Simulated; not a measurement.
C6H7F3: results and run times by method

C6H7F3 (SMILES FC1CC2(C(F)F)CC12) has 16 atoms, and is taken here as neutral and with spin multiplicity 1. A run at the r²SCAN-D4/def2-SVP level (161 basis functions) needed 1.9 s, on 4 threads of an Arm Neoverse V2.

Neighbour distances: C–F 1.36 to 1.37 Å, C–C 1.50 to 1.54 Å, C–H 1.08 to 1.10 Å. Single points, run with an electronic-structure code. Hardware for each run: 4 threads of an Arm Neoverse V2.

Method     Basis                     Energy (hartree)  Wall time  Notes
r²SCAN-D4  def2-SVP (161 functions)  −531.65497        1.9 s      no search from other starts
HF         STO-3G (52 functions)     −522.57156        0.20 s

No ratio is drawn from the two times, since the runs differ in settings.

The r²SCAN-D4/def2-SVP run was launched with:
    dft run input.yaml --threads 4 --pin off --max-ram 7830MiB --events-out events.jsonl --progress --plain --runs-dir runs

Each time is the wall time of a single run on a shared host, where other jobs can slow it. The program was a development build of December 2026, and later builds may differ in speed. Unless noted, its times include a search for a lower state from other starts. Results belong to these settings; their convergence is not shown here.
